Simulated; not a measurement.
# Mo45C4H4S at 3 levels of theory: results, times and hardware

The system is a slab of composition Mo45C4H4S. A run at the r²SCAN level (54 atoms, 4×4×1 k mesh) needed 18 s, on one NVIDIA H100 GPU and 4 threads of an AMD EPYC 7R13 (Zen 3).

Cell: 54 atoms, edges of 9.450, 9.450 and 22.800 Å, angles of 90°. Single points with forces, run with an electronic-structure code. Settings: a 4×4×1 k mesh; no spin polarisation. Each one ran with one NVIDIA H100 GPU and 4 threads of an AMD EPYC 7R13 (Zen 3).
- LDA (plane waves to 420 eV with PAW): 11 s; no gap, largest force 1.876 eV/Å
- PBE (plane waves to 420 eV with PAW): 8.7 s; no gap, largest force 1.500 eV/Å
- r²SCAN (plane waves to 500 eV with PAW): 18 s; no gap, largest force 1.632 eV/Å

No ratio to PBE is drawn for r²SCAN, since the runs differ in settings. The forces show that the atoms are well away from equilibrium.

Each time is the wall time of a single run on a shared host, where other jobs can slow it. Other jobs may have used the GPU too. The times of the program are those of a development build of December 2026. Results belong to these settings; their convergence is not shown here.
